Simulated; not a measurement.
# C5H8B2 at 3 levels of theory: results, times and hardware

C5H8B2 (SMILES BC1=CC=C(B)C1) has 15 atoms, and is taken here as neutral and with spin multiplicity 1. A run at the CCSD(T)/def2-SVP level (138 basis functions) finished in 29 s, on 2 threads of an Intel Xeon Platinum 8259CL (Cascade Lake).

Neighbour distances: C–C 1.38 to 1.50 Å, B–C 1.53 Å, C–H 1.09 to 1.11 Å, B–H 1.21 Å. Single points, run with an electronic-structure code. Hardware for each run: 2 threads of an Intel Xeon Platinum 8259CL (Cascade Lake).
- MP2 (def2-TZVPP, 329 functions; 7 frozen orbitals): 15 s; energy −244.38868 hartree, correlation energy −0.99360 hartree
- CCSD(T) (def2-SVP, 138 functions; 7 frozen orbitals): 29 s; energy −244.05217 hartree, correlation energy −0.91951 hartree

No cost ratio is given, since the runs differ in settings.

Another geometry was used too. Neighbour distances: C–C 1.37 to 1.50 Å, B–C 1.53 Å, C–H 1.08 to 1.09 Å, B–H 1.17 Å. Single point, run with an electronic-structure code. Settings: def2-SVP (138 functions); no search from other starts. r²SCAN-D4 took 2.7 s on 2 threads of an Intel Xeon Platinum 8259CL (Cascade Lake). Result: energy −244.64107 hartree, HOMO–LUMO gap 3.01 eV.

The CCSD(T)/def2-SVP run was launched with `dft run input.yaml --threads 2 --pin off --max-ram 5220MiB --events-out events.jsonl --progress --plain --runs-dir runs`.

Each time is the wall time of a single run on a host shared with other jobs, which makes it rough. The times of the program are those of a development build of December 2026. Unless noted, its times include a search for a lower state from other starts. Results belong to these settings; their convergence is not shown here.
